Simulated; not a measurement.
# Timings for C3H10NS3V: PBE, PBE0 and more

C3H10NS3V has 18 atoms, and is taken here with a charge of +1 and with spin multiplicity 2. A run at the PBE0-D4/def2-TZVP level (340 basis functions) needed 26 s, on 4 threads of an Intel Xeon 6975P-C (Granite Rapids). Every run below took under a minute.

Neighbour distances include: V–S 2.21 Å, V–N 1.59 Å, C–S 1.82 Å, N–H 1.02 Å. Single points, run with an electronic-structure code. Settings: def2-TZVP (340 functions); unrestricted; no search from other starts. Each run used 4 threads of an Intel Xeon 6975P-C (Granite Rapids).

| Method | Energy (hartree) | Wall time | Notes |
| --- | --- | --- | --- |
| LDA | −2305.80510 | 4.9 s | started from an earlier run |
| PBE-D4 | −2312.67828 | 9.0 s | started from an earlier run |
| PBE0-D4 | −2312.74415 | 26 s |  |

No ratio to PBE-D4 is drawn for PBE0-D4, since the runs differ in settings.

The PBE0-D4 run was launched with `dft run in.yaml --threads 4 --pin off --events-out ev --progress --plain --max-ram 4787MiB`.

Each time is the wall time of a single run on a host shared with other jobs, which makes it rough. The program was a development build of December 2026, and later builds may differ in speed. Results belong to these settings; their convergence is not shown here.
